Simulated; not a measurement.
# The cost of calculations on TiH3

TiH3 has 4 atoms, and is taken here as neutral and with spin multiplicity 4, which need not be its ground state. A run at the B2PLYP/def2-QZVPP level (183 basis functions) finished in 54 s, on one NVIDIA H100 GPU and 2 threads of an AMD EPYC 7R13 (Zen 3).

Neighbour distances: Ti–H 1.73 Å. Single points, computed with an electronic-structure code. Settings: def2-QZVPP (183 functions); unrestricted.

| Method | Energy (hartree) | Wall time | Hardware | Notes |
| --- | --- | --- | --- | --- |
| BLYP | −851.09068 | 36 s | 1 × NVIDIA H100 + 2 threads, AMD EPYC 7R13 (Zen 3) |  |
| PBE | −850.83286 | 14 s | 1 × NVIDIA H100 + 2 threads, AMD EPYC 7R13 (Zen 3) |  |
| B97M-V | −850.85831 | 93 s | 1 × NVIDIA H100 + 2 threads, AMD EPYC 7R13 (Zen 3) |  |
| r²SCAN | −851.02945 | 11 s | 1 × NVIDIA H100 + 2 threads, AMD EPYC 7R13 (Zen 3) |  |
| HF | −850.00721 | 55 s | 1 thread, AMD EPYC 7R13 (Zen 3) |  |
| B3LYP | −851.09022 | 15 s | 1 × NVIDIA H100 + 2 threads, AMD EPYC 7R13 (Zen 3) |  |
| PBE0 | −850.85283 | 20 s | 1 × NVIDIA H100 + 2 threads, AMD EPYC 7R13 (Zen 3) |  |
| ωB97M-V | −850.97716 | 65 s | 1 × NVIDIA H100 + 2 threads, AMD EPYC 7R13 (Zen 3) |  |
| B2PLYP | −850.79502 | 54 s | 1 × NVIDIA H100 + 2 threads, AMD EPYC 7R13 (Zen 3) | 9 frozen orbitals |

No ratio to PBE is drawn for the higher levels, because of searches for a lower state.

The B2PLYP run was launched with `dft run in.yaml --threads 2 --pin off --events-out ev --progress --plain --max-ram 24576MiB --backend cuda --devices 0, --max-vram 18GiB`.

Each time is the wall time of a single run on a shared host, where other jobs can slow it. Other jobs may have used the GPU too. The times of the program are those of a development build of December 2026. Unless noted, its times include a search for a lower state from other starts. The results hold for the settings shown, and need not be converged.
